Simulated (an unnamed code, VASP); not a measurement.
# How long does HSE06 take for In12Se11?

The system is a supercell of composition In12Se11. A run at the HSE06 level (23 atoms, 1×1×1 shifted k mesh) finished in 20 min in VASP, with 1 MPI rank on an Intel Xeon Platinum 8259CL (Cascade Lake).

Cell: 23 atoms, edges of 7.947, 11.921 and 8.447 Å, angles of 76.4°, 76.4° and 60°, 29.00 Å³ per atom. Single points with forces, computed with the unnamed code. Settings: a 1×1×1 shifted k mesh; no spin polarisation.

| Method | Basis | Gap (eV) | Largest force (eV/Å) |
| --- | --- | --- | --- |
| LDA | PAW (an earlier set), 420 eV | 1.30 | 0.150 |
| PBEsol | PAW (an earlier set), 550 eV | 1.34 | 0.010 |
| r²SCAN | PAW (an earlier set), 500 eV | 1.54 | 0.207 |

No ratio to LDA is drawn for r²SCAN (CPU) or r²SCAN (GPU), since the runs differ in hardware or settings.

Cell: 23 atoms, edges of 7.947, 11.921 and 8.447 Å, angles of 76.4°, 76.4° and 60°, 29.00 Å³ per atom. Its atoms' positions may differ from those above. Single points with forces and stress, computed with VASP 6.6.1. Settings: plane waves to 400 eV with PAW (In_d, Se); a 1×1×1 shifted k mesh; no spin polarisation.

| Method | Pressure (GPa) | Largest force (eV/Å) | Wall time | Hardware | Notes |
| --- | --- | --- | --- | --- | --- |
| LDA | −2.3 | 0.131 | 3.1 min | 1 MPI rank, Intel Xeon Platinum 8481C (Sapphire Rapids) |  |
| HSE06 | −0.1 | 0.220 | 20 min | 1 MPI rank, Intel Xeon Platinum 8259CL (Cascade Lake) | PRECFOCK = Fast |

No cost ratio is given, since the runs differ in hardware. The time of HSE06 includes a first step with PBE, which took 2.7 min.

Each step of the HSE06 run was launched with `mpirun -np 1 vasp_std > vasp.out`.

Each time is the wall time of a single run on a shared host, where other jobs can slow it. Gaps lie between the cell's highest filled and lowest empty level on the k mesh. The 1×1×1 mesh is coarse, and a denser one would cost more. Results belong to these settings; their convergence is not shown here.
